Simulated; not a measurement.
# Sn2H6S at 3 levels of theory: results, times and hardware

Sn2H6S has 9 atoms, and is taken here with a charge of +1 and with spin multiplicity 2. A run at the PBE0-D4/def2-TZVP level (173 basis functions) finished in 6.0 s, on 4 threads of an Arm Neoverse V1, building on an earlier run.

Neighbour distances: Sn–S 2.43 Å, Sn–H 1.71 to 1.72 Å. Single points, run with an electronic-structure code. Settings: def2-TZVP (173 functions); unrestricted; no search from other starts; core potential; started from an earlier run. Each run used 4 threads of an Arm Neoverse V1.
- PBE-D4: 3.3 s; energy −829.90733 hartree
- r²SCAN-D4: 8.5 s; energy −830.22372 hartree
- PBE0-D4: 6.0 s; energy −829.96227 hartree

No ratio to PBE-D4 is drawn for r²SCAN-D4 or PBE0-D4, because of a start from an earlier run.

The PBE0-D4 run was launched with `dft run in.yaml --threads 4 --pin off --events-out ev --progress --plain --max-ram 3916MiB`.

Each time is the wall time of a single run on a host shared with other jobs, which makes it rough. The program was a development build of December 2026, and later builds may differ in speed. Results belong to these settings; their convergence is not shown here.
